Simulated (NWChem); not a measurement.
Timings for CH3F2O2Ta: PBE, MP2 and more

CH3F2O2Ta (SMILES C[O][Ta](=[O])([F])[F]) has 9 atoms, and is taken here as neutral and with spin multiplicity 1. A run at the MP2/def2-SVP level (117 basis functions) needed 50 s in NWChem, on 1 thread of an AMD EPYC 9R45 (Zen 5).

Neighbour distances: Ta–F 1.88 Å, Ta–O 1.72 to 1.87 Å, C–O 1.41 Å, C–H 1.09 Å. Single points with forces, run with NWChem 7.3.0. Settings: def2-SVP (117 functions); core potential.

Method  Energy (hartree)  Correlation energy (hartree)  HOMO–LUMO gap (eV)  Dipole (D)  Wall time  Hardware                                               Notes
PBE     −446.67164        –                             6.11                3.22        51 s       1 thread, Intel Xeon Platinum 8488C (Sapphire Rapids)
HF      −444.53070        –                             –                   –           56 s       1 thread, Intel Xeon 6975P-C (Granite Rapids)
PBE0    −446.60992        –                             8.56                3.33        53 s       1 thread, Intel Xeon 6975P-C (Granite Rapids)
MP2     −445.72175        −1.19106                      –                   –           50 s       1 thread, AMD EPYC 9R45 (Zen 5)                        5 frozen orbitals

No ratio to PBE is drawn for PBE0 or MP2, since the runs differ in hardware or settings.

The MP2 run was launched with:
    nwchem nw.nw > nw.out

Each time is the wall time of a single run on a host shared with other jobs, which makes it rough. Results belong to these settings; their convergence is not shown here.
